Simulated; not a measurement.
# C4H7BN2Si: results and run times by method

C4H7BN2Si (SMILES Bc1cnc([SiH3])nc1) has 15 atoms, and is taken here as neutral and with spin multiplicity 1. A run at the CCSD(T)/def2-SVP level (151 basis functions) finished in 23 s, on 2 threads of an Intel Xeon 6975P-C (Granite Rapids). Every run below took under a minute.

Neighbour distances include: Si–C 1.91 Å, C–N 1.33 to 1.35 Å, C–C 1.41 Å, B–C 1.54 Å. Single points, computed with an electronic-structure code. Each run used 2 threads of an Intel Xeon 6975P-C (Granite Rapids).

| Method | Basis | Energy (hartree) | Correlation energy (hartree) | HOMO–LUMO gap (eV) | Dipole (D) | Wall time | Notes |
| --- | --- | --- | --- | --- | --- | --- | --- |
| PBE0 | def2-SVPD (220 functions) | −579.68707 | – | 4.77 | 1.05 | 7.5 s | also forces |
| MP2 | def2-TZVPP (357 functions) | −579.37997 | −1.22556 | – | – | 16 s | 12 frozen orbitals |
| CCSD(T) | def2-SVP (151 functions) | −578.83592 | −1.10592 | – | – | 23 s | 12 frozen orbitals |

No ratio to PBE0/def2-SVPD is drawn for MP2/def2-TZVPP or CCSD(T)/def2-SVP, since the runs differ in settings.

Another geometry was used too. Neighbour distances include: Si–C 1.89 Å, C–N 1.32 to 1.33 Å, C–C 1.40 Å, B–C 1.54 Å. Single point, run with an electronic-structure code. Settings: def2-SVP (151 functions); no search from other starts. r²SCAN-D4 took 2.6 s on 2 threads of an Intel Xeon 6975P-C (Granite Rapids). Result: energy −579.93833 hartree, HOMO–LUMO gap 2.70 eV.

The CCSD(T)/def2-SVP run was launched with `dft run input.yaml --threads 2 --pin off --max-ram 5220MiB --events-out events.jsonl --progress --plain --runs-dir runs`.

Times are wall-clock times, each measured once on a shared host, where other jobs can slow it. The times of the program are those of a development build of December 2026. Unless noted, its times include a search for a lower state from other starts. The results hold for the settings shown, and need not be converged.
